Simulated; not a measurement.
# CH7GeNO at 11 levels of theory: results, times and hardware

CH7GeNO (SMILES N[CH2][GeH2][OH]) has 11 atoms, and is taken here as neutral and with spin multiplicity 1. A run at the CCSD(T)/def2-TZVPP level (239 basis functions) finished in 3.6 min, on 4 threads of an Arm Neoverse V1.

Neighbour distances include: Ge–O 1.79 Å, Ge–C 1.95 Å, C–N 1.46 Å, Ge–H 1.54 to 1.55 Å. Single points, computed with an electronic-structure code. Hardware for each run: 4 threads of an Arm Neoverse V1.

| Method | Basis | Energy (hartree) | Correlation energy (hartree) | HOMO–LUMO gap (eV) | Dipole (D) | Wall time | Notes |
| --- | --- | --- | --- | --- | --- | --- | --- |
| LDA | def2-TZVPP (239 functions) | −2244.82824 | – | 4.84 | – | 1.4 s |  |
| revPBE-D4 | def2-TZVPP (239 functions) | −2249.18489 | – | 5.04 | – | 2.2 s |  |
| B97M-V | def2-TZVPP (239 functions) | −2248.96038 | – | 5.64 | – | 10 s |  |
| r²SCAN-D4 | def2-TZVPP (239 functions) | −2249.27874 | – | 5.73 | 0.73 | 5.5 s | also forces |
| CAM-B3LYP-D4 | def2-TZVPP (239 functions) | −2249.43651 | – | 9.61 | – | 3.8 s |  |
| HSE06-D4 | def2-TZVPP (239 functions) | −2248.92030 | – | 6.52 | – | 3.6 s |  |
| PBE0-D4 | def2-TZVPP (239 functions) | −2248.92921 | – | 7.30 | – | 3.2 s |  |
| B2PLYP | def2-TZVPP (239 functions) | −2248.88036 | – | – | – | 6.0 s | 12 frozen orbitals |
| MP2 | def2-QZVPP (470 functions) | −2247.96479 | −1.20731 | – | – | 27 s | 12 frozen orbitals |
| RPA@PBE | def2-TZVPP (239 functions) | −2248.07471 | −1.42835 | – | – | 5.5 s | 12 frozen orbitals |
| CCSD(T) | def2-TZVPP (239 functions) | −2247.66481 | −0.95806 | – | – | 3.6 min | 12 frozen orbitals |

With matching settings and hardware, B2PLYP/def2-TZVPP took about 4.4 times as long as LDA/def2-TZVPP, RPA@PBE/def2-TZVPP about 4.1 times and CCSD(T)/def2-TZVPP about 160 times. No ratio to LDA/def2-TZVPP is drawn for r²SCAN-D4/def2-TZVPP or MP2/def2-QZVPP, since the runs differ in settings.

The CCSD(T)/def2-TZVPP run was launched with `dft run in.yaml --threads 4 --pin off --events-out ev --progress --plain --max-ram 10444MiB`.

Times are wall-clock times, each measured once on a shared host, where other jobs can slow it. The times of the program are those of a development build of December 2026. Unless noted, its times include a search for a lower state from other starts. The results hold for the settings shown, and need not be converged.
